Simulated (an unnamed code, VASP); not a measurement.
# How long does r²SCAN take for W19Re?

The system is a slab of composition W19Re. A relaxation of the atoms at the r²SCAN+rVV10 level (20 atoms, 8×8×1 k mesh) took 11 min in the unnamed code, on 4 threads of an Intel Xeon Platinum 8488C (Sapphire Rapids).

Starting cell: 20 atoms, edges of 5.475, 5.475 and 20.941 Å, angles of 90°, 90° and 109.5°. Relaxation of the atoms, computed with the unnamed code. Further output: fields on a grid. Settings: plane waves to 500 eV with PAW (an earlier set); an 8×8×1 k mesh; no spin polarisation. r²SCAN+rVV10 took 11 min on 4 threads of an Intel Xeon Platinum 8488C (Sapphire Rapids). Result: no gap.

Another structure of this composition: 20 atoms, edges of 5.464, 5.464 and 20.922 Å, angles of 90°, 90° and 109.5°. Single point with forces, stress and fields on a grid, computed with VASP 6.6.1. Settings: plane waves to 520 eV with PAW (Re, W_sv); a 5×5×1 k mesh; no spin polarisation; PBEsol. Result: no gap, largest force 0.056 eV/Å.

The r²SCAN+rVV10 run was launched with `dft run input.yaml --threads 4 --pin off --max-ram 11264MiB --backend cpu --events-out ev --progress --plain --runs-dir out`.

Each time is the wall time of a single run on a shared host, where other jobs can slow it. The unnamed code was a development build of December 2026, and later builds may differ in speed. The results hold for the settings shown, and need not be converged.
